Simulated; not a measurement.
# How long does MP2 take for Cr3N3?

Cr3N3 has 6 atoms, and is taken here as neutral and with spin multiplicity 4, which need not be its ground state. A run at the MP2/def2-TZVP level (228 basis functions) needed 13 s, on 4 threads of an Intel Xeon Platinum 8581C (Emerald Rapids), building on an earlier run. Every run below took under a minute.

Neighbour distances: Cr–Cr 2.51 to 2.65 Å, Cr–N 1.68 to 2.11 Å, N–N 1.19 Å. Single points, computed with an electronic-structure code. Settings: unrestricted; no search from other starts. Each run used 4 threads of an Intel Xeon Platinum 8581C (Emerald Rapids).

| Method | Basis | Energy (hartree) | Correlation energy (hartree) | Wall time | Notes |
| --- | --- | --- | --- | --- | --- |
| PBE-D4 | def2-TZVP (228 functions) | −3296.90650 | – | 5.5 s | started from an earlier run |
| r²SCAN-D4 | def2-TZVP (228 functions) | −3297.59155 | – | 11 s | started from an earlier run |
| HF | STO-3G (69 functions) | −3258.15075 | – | 4.0 s |  |
| B3LYP-D4 | def2-TZVP (228 functions) | −3297.76982 | – | 12 s | started from an earlier run |
| PBE0-D4 | def2-TZVP (228 functions) | −3296.88257 | – | 13 s | started from an earlier run |
| r²SCANh-D4 | def2-TZVP (228 functions) | −3297.51984 | – | 16 s | started from an earlier run |
| MP2 | def2-TZVP (228 functions) | −3294.96466 | −1.69336 | 13 s | 18 frozen orbitals; started from an earlier run |

No ratio to PBE-D4/def2-TZVP is drawn for the higher levels, because of a start from an earlier run. ⟨S²⟩ of the unrestricted determinant reaches 10.15, against 3.75 for a pure spin state.

The MP2/def2-TZVP run was launched with `dft run in.yaml --threads 4 --pin off --events-out ev --progress --plain --max-ram 4787MiB`.

Times are wall-clock times, each measured once on a shared host, where other jobs can slow it. The times of the program are those of a development build of December 2026. The results hold for the settings shown, and need not be converged.
